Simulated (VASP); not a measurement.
# How long does r²SCAN take for LiAl16?

The system is a slab of composition LiAl16. A run at the r²SCAN level (17 atoms, 6×6×1 k mesh) finished in 48 min in VASP, with 1 MPI rank on an Intel Xeon Platinum 8259CL (Cascade Lake).

Cell: 17 atoms, edges of 8.100, 5.728 and 16.296 Å, angles of 90°. Single point with forces and stress, computed with VASP 6.6.1. Settings: plane waves to 520 eV with PAW (Al, Li_sv); a 3×4×1 k mesh; no spin polarisation. PBE took 8.9 min with 1 MPI rank on an Intel Xeon Platinum 8259CL (Cascade Lake). Result: no gap, largest force 0.043 eV/Å.

Another structure of this composition: 17 atoms, edges of 5.728, 5.728 and 26.891 Å, angles of 90°, 90° and 60°. Single point with forces and stress, computed with VASP 6.6.1. Settings: plane waves to 520 eV with PAW (Al, Li_sv); a 6×6×1 k mesh; no spin polarisation. r²SCAN took 48 min with 1 MPI rank on an Intel Xeon Platinum 8259CL (Cascade Lake). Result: no gap, largest force 0.129 eV/Å.

The time of r²SCAN includes a first step with PBE, which took 12 min.

Each step of the r²SCAN run was launched with `mpirun -np 1 vasp_std > vasp.out`.

Each time is the wall time of a single run on a host shared with other jobs, which makes it rough. The results hold for the settings shown, and need not be converged.
